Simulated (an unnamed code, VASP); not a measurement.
# What r²SCAN cost for NaInH4

The system is a crystal of composition NaInH4. A relaxation of cell and atoms at the r²SCAN+rVV10 level (6 atoms, 6×6×6 k mesh) took 8.5 s in the unnamed code, on 2 threads of an AMD EPYC 7R13 (Zen 3).

Starting cell: 6 atoms, space group F-43m, edges of 4.348 Å, angles of 60°, 9.69 Å³ per atom. Relaxation of cell and atoms, run with the unnamed code. Further output: fields on a grid. Settings: plane waves to 500 eV with PAW; a 6×6×6 k mesh; no spin polarisation. r²SCAN+rVV10 took 8.5 s on 2 threads of an AMD EPYC 7R13 (Zen 3). Result: relaxed volume 9.67 Å³/atom, no gap.

The cell is the same as at the start above. Single point with forces and stress, run with VASP 6.6.1. Settings: plane waves to 500 eV with PAW (H, In_d, Na_pv); a 6×6×6 k mesh; no spin polarisation; PBEsol. Result: no gap, pressure 0.0 GPa.

The r²SCAN+rVV10 run was launched with `dft run input.yaml --threads 2 --pin off --max-ram 20275MiB --backend cpu --events-out ev --progress --plain --runs-dir out`.

Each time is the wall time of a single run on a shared host, where other jobs can slow it. The times of the unnamed code are those of a development build of December 2026. Results belong to these settings; their convergence is not shown here.
